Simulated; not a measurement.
# How long does RPA@PBE take for C10H23GaO?

C10H23GaO has 35 atoms, and is taken here as neutral and with spin multiplicity 1. A run at the RPA@PBE/def2-SVP level (301 basis functions) needed 26 s, on 4 threads of an Arm Neoverse V1, building on an earlier run.

Neighbour distances include: Ga–O 2.21 Å, Ga–C 2.01 to 2.02 Å, C–O 1.44 to 1.45 Å, C–C 1.53 to 1.55 Å. Single points, run with an electronic-structure code. Settings: no search from other starts; started from an earlier run. Each one ran with 4 threads of an Arm Neoverse V1.

| Method | Basis | Energy (hartree) | Correlation energy (hartree) | HOMO–LUMO gap (eV) | Wall time | Notes |
| --- | --- | --- | --- | --- | --- | --- |
| PBE-D4 | def2-SVP (301 functions) | −2393.48776 | – | 5.04 | 8.0 s |  |
| r²SCAN-D4 | def2-TZVP (527 functions) | −2394.86607 | – | 5.50 | 30 s |  |
| PBE0-D4 | def2-SVP (301 functions) | −2393.61216 | – | 7.16 | 19 s |  |
| MP2 | def2-SVP (301 functions) | −2391.43123 | −1.85310 | – | 18 s | 20 frozen orbitals |
| RPA@PBE | def2-SVP (301 functions) | −2392.49860 | −3.02554 | – | 26 s | 20 frozen orbitals |

No ratio to PBE-D4/def2-SVP is drawn for the higher levels, because of different settings or a start from an earlier run.

The RPA@PBE/def2-SVP run was launched with `dft run in.yaml --threads 4 --pin off --events-out ev --progress --plain --max-ram 6963MiB`.

Times are wall-clock times, each measured once on a host shared with other jobs, which makes it rough. The times of the program are those of a development build of December 2026. The results hold for the settings shown, and need not be converged.
